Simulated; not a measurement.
# How long does PBE0 take for Sn9H16?

Sn9H16 has 25 atoms, and is taken here as neutral and with spin multiplicity 3, which need not be its ground state. A run at the PBE0-D4/def2-TZVP level (546 basis functions) needed 34 s, on one NVIDIA H100 GPU and 2 threads of an AMD EPYC 7R13 (Zen 3). Every run below took under a minute.

Neighbour distances: Sn–Sn 2.81 to 2.82 Å, Sn–H 1.73 to 1.74 Å. Single points, run with an electronic-structure code. Settings: def2-TZVP (546 functions); unrestricted; no search from other starts; density fitting; core potential. Hardware for each run: one NVIDIA H100 GPU and 2 threads of an AMD EPYC 7R13 (Zen 3).
- PBE-D4 (started from an earlier run): 19 s; energy −1938.28393 hartree
- PBE0-D4: 34 s; energy −1938.37514 hartree

No ratio is drawn from the two times, since the runs differ in settings.

The PBE0-D4 run was launched with `dft run in.yaml --threads 2 --pin off --events-out ev --progress --plain --max-ram 32768MiB --backend cuda --devices 0, --max-vram 18GiB`.

Times are wall-clock times, each measured once on a shared host, where other jobs can slow it. Other jobs may have used the GPU too. The program was a development build of December 2026, and later builds may differ in speed. Results belong to these settings; their convergence is not shown here.
